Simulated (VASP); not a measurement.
# What PBE and r²SCAN cost for LiTlGa

The system is a crystal of composition LiTlGa. A run at the r²SCAN level (6 atoms, 7×7×4 k mesh) finished in 41 min in VASP, with 1 MPI rank on an AMD EPYC (Zen 5).

Cell: 6 atoms, space group P6_3mc, edges of 4.740, 4.740 and 6.919 Å, angles of 90°, 90° and 120°, 22.44 Å³ per atom. Single point with forces and stress, computed with VASP 6.6.1. Settings: plane waves to 750 eV with PAW (Ga_d, Li_sv, Tl_d); a 9×9×5 k mesh; no spin polarisation. PBE took 3.2 min with 1 MPI rank on an Intel Xeon. Result: no gap, pressure 0.0 GPa.

Another cell: 6 atoms, space group P6_3mc, edges of 4.536, 4.536 and 7.370 Å, angles of 90°, 90° and 120°, 21.89 Å³ per atom. Single point with forces and stress, run with VASP 6.6.1. Settings: plane waves to 830 eV with PAW (Ga_d, Li_sv, Tl_d); a 7×7×4 k mesh; no spin polarisation. r²SCAN took 41 min with 1 MPI rank on an AMD EPYC (Zen 5). Result: no gap, pressure −0.3 GPa, largest force 0.071 eV/Å.

The time of r²SCAN includes a first step with PBE, which took 7.8 min.

Each step of the r²SCAN run was launched with `mpirun -np 1 vasp_std > vasp.out`.

Times are wall-clock times, each measured once on a host shared with other jobs, which makes it rough. Results belong to these settings; their convergence is not shown here.
